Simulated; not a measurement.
The cost of calculations on Rb3Cl4

Rb3Cl4 has 7 atoms, and is taken here as neutral and with spin multiplicity 2. A run at the CCSD(T)/def2-SVP level (144 basis functions) needed 99 s, on 4 threads of an Intel Xeon Platinum 8488C (Sapphire Rapids), building on an earlier run. Every run below took under five minutes.

Neighbour distances: Rb–Rb 3.95 to 4.81 Å, Rb–Cl 2.99 to 3.57 Å. Single points, computed with an electronic-structure code. Settings: unrestricted; no search from other starts. Each run used 4 threads of an Intel Xeon Platinum 8488C (Sapphire Rapids).

Method     Basis                      Energy (hartree)  Correlation energy (hartree)  Dipole (D)  Wall time  Notes
LDA        def2-TZVP (247 functions)  −1907.23323       –                             –           8.5 s      core potential; started from an earlier run
PBE-D4     def2-TZVP (247 functions)  −1912.71156       –                             8.95        16 s       core potential; started from an earlier run; also forces
r²SCAN-D4  def2-TZVP (247 functions)  −1913.39723       –                             –           14 s       core potential; started from an earlier run
HF         STO-3G (102 functions)     −10541.76832      –                             –           1.7 s
HSE06-D4   def2-TZVP (247 functions)  −1912.82277       –                             –           9.5 s      core potential; started from an earlier run
PBE0-D4    def2-TZVP (247 functions)  −1912.85817       –                             –           14 s       core potential; started from an earlier run
MP2        def2-TZVP (247 functions)  −1910.75951       −0.98301                      –           9.5 s      20 frozen orbitals; core potential; started from an earlier run
CCSD(T)    def2-SVP (144 functions)   −1909.94511       −0.77664                      –           99 s       20 frozen orbitals; core potential; started from an earlier run

No ratio to PBE-D4/def2-TZVP is drawn for the higher levels, since the runs differ in settings.

The CCSD(T)/def2-SVP run was launched with:
    dft run in.yaml --threads 4 --pin off --events-out ev --progress --plain --max-ram 4787MiB

Times are wall-clock times, each measured once on a host shared with other jobs, which makes it rough. The times of the program are those of a development build of December 2026. Results belong to these settings; their convergence is not shown here.
